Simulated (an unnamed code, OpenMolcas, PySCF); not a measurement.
What PBE and CCSD(T) cost for CH3BCl2O

CH3BCl2O has 8 atoms, and is taken here with a charge of +1 and with spin multiplicity 2. A run at the CCSD(T)/def2-SVP level (93 basis functions) needed 3.4 min in the unnamed code, on 1 thread of an Arm Neoverse V1.

Neighbour distances: B–Cl 1.75 to 1.76 Å, C–O 1.42 Å, B–O 1.33 Å, C–H 1.09 Å. Single points, computed with the unnamed code. Settings: def2-SVP (93 functions); unrestricted. Each run used 1 thread of an Arm Neoverse V1.

Method   Energy (hartree)  Correlation energy (hartree)  Wall time  Notes
BLYP     −1059.68218       –                             27 s
PBE      −1059.18498       –                             29 s
r²SCAN   −1059.59007       –                             82 s
HF       −1057.50338       –                             26 s
B3LYP    −1059.75173       –                             41 s
PBE0     −1059.25289       –                             30 s
ωB97M-V  −1059.61029       –                             5.4 min
B2PLYP   −1059.27990       –                             82 s       13 frozen orbitals
MP2      −1058.15288       −0.64950                      30 s       13 frozen orbitals
RPA@PBE  −1058.54324       −1.11799                      46 s       13 frozen orbitals
CCSD(T)  −1058.22695       −0.72358                      3.4 min    13 frozen orbitals

No ratio to PBE is drawn for the higher levels, because of different settings or searches for a lower state. MP2 gives 90 % of the correlation energy of CCSD(T). The T1 diagnostic reaches 0.049, so coupled cluster is less dependable here than usual.

The geometry is the same as above. Single points, run with OpenMolcas 26.06. Settings: def2-SVP (93 functions); unrestricted. Each run used 1 thread of an Intel Xeon 6975P-C (Granite Rapids).

Method  Energy (hartree)
PBE     −1059.18498
r²SCAN  −1059.59009
HF      −1057.50338
PBE0    −1059.25289

The geometry is the same as above. Single points, run with PySCF 2.14.0. Settings: def2-SVP (93 functions); unrestricted. Each run used 1 thread of an Arm Neoverse V1.

Method  Energy (hartree)
PBE     −1059.18498
r²SCAN  −1059.59006
PBE0    −1059.24977

The CCSD(T) run was launched with:
    dft run job.yaml --threads 1 --pin off --max-ram 3480MiB --events-out events.jsonl --progress --plain --runs-dir runs

Times are wall-clock times, each measured once on a shared host, where other jobs can slow it. The times of the unnamed code are those of a development build of December 2026. Unless noted, its times include a search for a lower state from other starts. Results belong to these settings; their convergence is not shown here.
